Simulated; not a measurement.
# SrCd3O4 at 2 levels of theory: results, times and hardware

The system is a crystal of composition SrCd3O4. A run at the r²SCAN level (8 atoms, 8×8×8 k mesh) finished in 24 s, on 2 threads of an Arm Neoverse V2. Every run below took under a minute.

Cell: 8 atoms, space group I4/mmm, edges of 5.846 Å, angles of 130.8°, 130.8° and 72.1°, 14.00 Å³ per atom. Single points with forces, stress and bands on a path, computed with an electronic-structure code. Settings: an 8×8×8 k mesh; no spin polarisation. Hardware for each run: 2 threads of an Arm Neoverse V2.

| Method | Basis | Gap (eV) | Pressure (GPa) | Largest force (eV/Å) | Wall time |
| --- | --- | --- | --- | --- | --- |
| PBE | PAW, 420 eV | none | 4.2 | 0.061 | 11 s |
| r²SCAN | PAW, 500 eV | 0.51 | 0.0 | 0.004 | 24 s |

No cost ratio is given, since the runs differ in settings.

The r²SCAN run was launched with `dft run input.yaml --threads 2 --pin off --max-ram 3686MiB --backend cpu --events-out ev --progress --plain --runs-dir out`.

Each time is the wall time of a single run on a shared host, where other jobs can slow it. The times of the program are those of a development build of December 2026. Gaps are read on the k mesh, which can miss the band edges. Results belong to these settings; their convergence is not shown here.
